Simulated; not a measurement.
# How long does revPBE0 take for C3H7NOSi?

C3H7NOSi has 13 atoms, and is taken here with a charge of +1 and with spin multiplicity 2. A run at the revPBE0/6-31G* level (102 basis functions) took 3.1 s, on 4 threads of an AMD EPYC 9R45 (Zen 5).

Neighbour distances include: Si–O 1.63 Å, Si–C 1.84 to 1.87 Å, C–O 1.41 Å, C–N 1.15 Å. Single point with forces, run with an electronic-structure code. Settings: def2-TZVP (234 functions); unrestricted. revPBE-D3(BJ) took 4.5 s on 4 threads of an AMD EPYC 9R45 (Zen 5). Result: energy −537.65805 hartree.

Another geometry was used too. Neighbour distances include: Si–O 1.54 Å, Si–C 1.80 to 1.86 Å, C–O 1.44 Å, C–N 1.23 Å. The geometry need not be a minimum. Single point with forces, run with an electronic-structure code. Settings: 6-31G* (102 functions); unrestricted. revPBE0 took 3.1 s on 4 threads of an AMD EPYC 9R45 (Zen 5). Result: energy −537.42628 hartree.

The revPBE0/6-31G* run was launched with `dft run in.yaml --threads 4 --pin off --events-out ev --progress --plain --max-ram 10444MiB`.

Each time is the wall time of a single run on a shared host, where other jobs can slow it. The times of the program are those of a development build of December 2026. Unless noted, its times include a search for a lower state from other starts. Results belong to these settings; their convergence is not shown here.
